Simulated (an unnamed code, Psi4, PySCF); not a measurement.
# SiHSeF3: results and run times by method

SiHSeF3 (SMILES F[Si](F)(F)[SeH]) has 6 atoms, and is taken here as neutral and with spin multiplicity 1. A run at the CCSD(T)/def2-TZVPP level (197 basis functions) took 90 s in the unnamed code, on 4 threads of an Arm Neoverse V2.

Neighbour distances: Si–Se 2.23 Å, Si–F 1.57 Å, Se–H 1.47 Å. Single points, computed with the unnamed code. Each run used 4 threads of an Arm Neoverse V2.

| Method | Basis | Energy (hartree) | Correlation energy (hartree) | HOMO–LUMO gap (eV) | Dipole (D) | Wall time | Notes |
| --- | --- | --- | --- | --- | --- | --- | --- |
| BLYP-D4 | def2-TZVPP (197 functions) | −2991.58835 | – | 5.30 | – | 1.3 s |  |
| revPBE-D4 | def2-TZVPP (197 functions) | −2991.20439 | – | 5.43 | – | 1.3 s |  |
| B97M-V | def2-TZVPP (197 functions) | −2990.94568 | – | 5.98 | – | 5.5 s |  |
| r²SCAN-D4 | def2-TZVPP (197 functions) | −2991.41223 | – | 6.00 | 1.48 | 3.3 s | also forces |
| CAM-B3LYP-D4 | def2-TZVPP (197 functions) | −2991.63946 | – | 9.88 | – | 2.3 s |  |
| HSE06-D4 | def2-TZVPP (197 functions) | −2990.86278 | – | 6.76 | – | 2.1 s |  |
| PBE0-D4 | def2-TZVPP (197 functions) | −2990.87816 | – | 7.54 | – | 1.9 s |  |
| B2PLYP | def2-TZVPP (197 functions) | −2990.91717 | – | – | – | 3.5 s | 17 frozen orbitals |
| MP2 | def2-QZVPP (360 functions) | −2989.66181 | −1.51605 | – | – | 13 s | 17 frozen orbitals |
| RPA@PBE | def2-TZVPP (197 functions) | −2989.69058 | −1.68916 | – | – | 3.0 s | 17 frozen orbitals |
| CCSD(T) | def2-TZVPP (197 functions) | −2989.24685 | −1.17297 | – | – | 90 s | 17 frozen orbitals |

On like hardware and at like settings, B2PLYP/def2-TZVPP took about 2.7 times as long as BLYP-D4/def2-TZVPP, RPA@PBE/def2-TZVPP about 2.3 times and CCSD(T)/def2-TZVPP about 69 times. No ratio to BLYP-D4/def2-TZVPP is drawn for r²SCAN-D4/def2-TZVPP or MP2/def2-QZVPP, since the runs differ in settings.

Neighbour distances: Si–Se 2.23 Å, Si–F 1.57 Å, Se–H 1.47 Å. Single points, run with PySCF 2.14.0. Settings: def2-TZVPP (197 functions). Each run used 1 thread of an Arm Neoverse V2.

| Method | Energy (hartree) | Correlation energy (hartree) | HOMO–LUMO gap (eV) | Dipole (D) | Notes |
| --- | --- | --- | --- | --- | --- |
| PBE-D4 | −2990.77436 | – | 5.41 | 1.48 |  |
| r²SCAN-D4 | −2991.41222 | – | 6.00 | 1.48 |  |
| PBE0-D4 | −2990.87821 | – | 7.54 | 1.58 |  |
| B2PLYP | −2990.91717 | – | – | – | 17 frozen orbitals |
| MP2 | −2989.20285 | −1.12896 | – | – | 17 frozen orbitals |

No ratio to PBE-D4 is drawn for the higher levels, since the runs differ in settings.

Neighbour distances: Si–Se 2.23 Å, Si–F 1.57 Å, Se–H 1.47 Å. Single points, computed with Psi4 1.11. Settings: density fitting. Hardware for each run: 2 threads of an AMD EPYC 7R43 (Zen 3).

| Method | Basis | Energy (hartree) | Correlation energy (hartree) | HOMO–LUMO gap (eV) | Dipole (D) | Notes |
| --- | --- | --- | --- | --- | --- | --- |
| PBE-D4 | def2-TZVPP (197 functions) | −2990.77445 | – | 5.42 | 1.49 |  |
| r²SCAN-D4 | def2-TZVPP (197 functions) | −2991.41187 | – | 6.00 | 1.48 |  |
| ωB97M-V | def2-TZVPP (197 functions) | −2991.34721 | – | 11.66 | 1.52 |  |
| MP2 | def2-QZVPP (360 functions) | −2989.66117 | −1.51564 | – | – | 17 frozen orbitals; density fitting for correlation |
| CCSD(T) | def2-TZVPP (197 functions) | −2989.24757 | −1.17388 | – | – | 17 frozen orbitals; density fitting for correlation |

No ratio to PBE-D4/def2-TZVPP is drawn for the higher levels, since the runs differ in settings.

The CCSD(T)/def2-TZVPP (unnamed code) run was launched with `dft run in.yaml --threads 4 --pin off --events-out ev --progress --plain --max-ram 10444MiB`.

Each time is the wall time of a single run on a host shared with other jobs, which makes it rough. The times of the unnamed code are those of a development build of December 2026. Unless noted, its times include a search for a lower state from other starts. Results belong to these settings; their convergence is not shown here.
